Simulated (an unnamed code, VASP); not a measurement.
# TiTaSb3: results and run times by method

The system is a crystal of composition TiTaSb3. A relaxation of cell and atoms at the r²SCAN+rVV10 level (10 atoms, 6×6×6 k mesh) finished in 3.8 min in the unnamed code, on 4 threads of an Arm Neoverse V1.

Starting cell: 10 atoms, space group I4/mcm, edges of 7.150 Å, angles of 122.1°, 122.1° and 86.4°, 24.97 Å³ per atom. Relaxation of cell and atoms, run with the unnamed code. Further output: fields on a grid. Settings: plane waves to 500 eV with PAW; a 6×6×6 k mesh; no spin polarisation. r²SCAN+rVV10 took 3.8 min on 4 threads of an Arm Neoverse V1. Result: relaxed volume 25.49 Å³/atom, no gap.

The cell is the same as at the start above. Single point with forces and stress, computed with VASP 6.6.1. Settings: plane waves to 500 eV with PAW (Sb, Ta_pv, Ti_sv); a 4×4×4 k mesh; no spin polarisation; PBEsol. Result: no gap, pressure 0.1 GPa, largest force 0.062 eV/Å.

The r²SCAN+rVV10 run was launched with `dft run input.yaml --threads 4 --pin off --max-ram 4608MiB --backend cpu --events-out ev --progress --plain --runs-dir out`.

Times are wall-clock times, each measured once on a shared host, where other jobs can slow it. The times of the unnamed code are those of a development build of December 2026. The results hold for the settings shown, and need not be converged.
